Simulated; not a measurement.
# C4H4BFS: results and run times by method

C4H4BFS (SMILES Bc1csc(F)c1) has 11 atoms, and is taken here as neutral and with spin multiplicity 1. A run at the CCSD(T)/def2-SVP level (122 basis functions) finished in 47 s, on 2 threads of an Intel Xeon at 2.5 GHz (Skylake/Cascade Lake).

Neighbour distances include: C–S 1.72 to 1.75 Å, C–F 1.33 Å, C–C 1.36 to 1.45 Å, B–C 1.53 Å. Single points, computed with an electronic-structure code. Hardware for each run: 2 threads of an Intel Xeon at 2.5 GHz (Skylake/Cascade Lake).
- MP2 (def2-TZVPP, 284 functions; 11 frozen orbitals): 31 s; energy −676.67312 hartree, correlation energy −1.14393 hartree
- CCSD(T) (def2-SVP, 122 functions; 11 frozen orbitals): 47 s; energy −676.05708 hartree, correlation energy −0.99240 hartree

No cost ratio is given, since the runs differ in settings.

Another geometry was used too. Neighbour distances include: C–S 1.71 to 1.74 Å, C–F 1.33 Å, C–C 1.35 to 1.43 Å, B–C 1.54 Å. Single point, computed with an electronic-structure code. Settings: def2-SVP (122 functions); no search from other starts. r²SCAN-D4 took 8.4 s on 2 threads of an Intel Xeon at 2.5 GHz (Skylake/Cascade Lake). Result: energy −677.16304 hartree, HOMO–LUMO gap 3.60 eV.

The CCSD(T)/def2-SVP run was launched with `dft run input.yaml --threads 2 --pin off --max-ram 5220MiB --events-out events.jsonl --progress --plain --runs-dir runs`.

Times are wall-clock times, each measured once on a shared host, where other jobs can slow it. The program was a development build of December 2026, and later builds may differ in speed. Unless noted, its times include a search for a lower state from other starts. Results belong to these settings; their convergence is not shown here.
